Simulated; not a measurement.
# C4H5BrSi at 4 levels of theory: results, times and hardware

C4H5BrSi (SMILES Br[SiH]1C=CC=C1) has 11 atoms, and is taken here as neutral and with spin multiplicity 1. A run at the CCSD(T)/def2-SVP level (131 basis functions) took 8.7 s, on 2 threads of an Intel Xeon 6975P-C (Granite Rapids). Every run below took under ten seconds.

Neighbour distances include: Si–Br 2.25 Å, Si–C 1.87 Å, C–C 1.35 to 1.49 Å, Si–H 1.49 Å. Single points, run with an electronic-structure code. Each run used 2 threads of an Intel Xeon 6975P-C (Granite Rapids).

| Method | Basis | Energy (hartree) | Correlation energy (hartree) | HOMO–LUMO gap (eV) | Dipole (D) | Wall time | Notes |
| --- | --- | --- | --- | --- | --- | --- | --- |
| PBE0 | def2-SVPD (185 functions) | −3017.98365 | – | 4.99 | 2.23 | 4.8 s | also forces |
| MP2 | def2-TZVPP (284 functions) | −3016.83501 | −1.01625 | – | – | 9.0 s | 18 frozen orbitals |
| CCSD(T) | def2-SVP (131 functions) | −3016.14385 | −0.91519 | – | – | 8.7 s | 18 frozen orbitals |

No ratio to PBE0/def2-SVPD is drawn for MP2/def2-TZVPP or CCSD(T)/def2-SVP, since the runs differ in settings.

Another geometry was used too. Neighbour distances include: Si–Br 2.23 Å, Si–C 1.88 Å, C–C 1.34 to 1.46 Å, Si–H 1.45 Å. Single point, computed with an electronic-structure code. Settings: def2-SVP (131 functions); no search from other starts. r²SCAN-D4 took 1.5 s on 2 threads of an Intel Xeon 6975P-C (Granite Rapids). Result: energy −3018.44844 hartree, HOMO–LUMO gap 3.32 eV.

The CCSD(T)/def2-SVP run was launched with `dft run input.yaml --threads 2 --pin off --max-ram 5220MiB --events-out events.jsonl --progress --plain --runs-dir runs`.

Times are wall-clock times, each measured once on a host shared with other jobs, which makes it rough. The program was a development build of December 2026, and later builds may differ in speed. Unless noted, its times include a search for a lower state from other starts. Results belong to these settings; their convergence is not shown here.
